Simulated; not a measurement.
# The cost of calculations on C2H6FNSi

C2H6FNSi (SMILES NC=C(F)[SiH3]) has 11 atoms, and is taken here as neutral and with spin multiplicity 3, which need not be its ground state. A run at the RPA@HF/aug-cc-pVTZ level (372 basis functions) took 1.8 min, on 4 threads of an Arm Neoverse V2. Every run below took under five minutes.

Neighbour distances include: Si–C 1.85 Å, C–F 1.37 Å, C–N 1.37 Å, C–C 1.34 Å. Single point, computed with an electronic-structure code. Settings: aug-cc-pVTZ (372 functions); unrestricted. RPA@HF (9 frozen orbitals) took 1.8 min on 4 threads of an Arm Neoverse V2. Result: energy −523.08949 hartree, correlation energy −1.09022 hartree.

Another geometry was used too. Neighbour distances include: Si–C 1.76 Å, C–F 1.46 Å, C–N 1.41 Å, C–C 1.42 Å. The geometry need not be a minimum. Single point with forces, computed with an electronic-structure code. Settings: pcseg-2 (238 functions); unrestricted. PBE-QIDH (9 frozen orbitals) took 22 s on 4 threads of an Arm Neoverse V2. Result: energy −523.32437 hartree.

The RPA@HF/aug-cc-pVTZ run was launched with `dft run in.yaml --threads 4 --pin off --events-out ev --progress --plain --max-ram 10444MiB`.

Each time is the wall time of a single run on a shared host, where other jobs can slow it. The program was a development build of December 2026, and later builds may differ in speed. Unless noted, its times include a search for a lower state from other starts. Results belong to these settings; their convergence is not shown here.
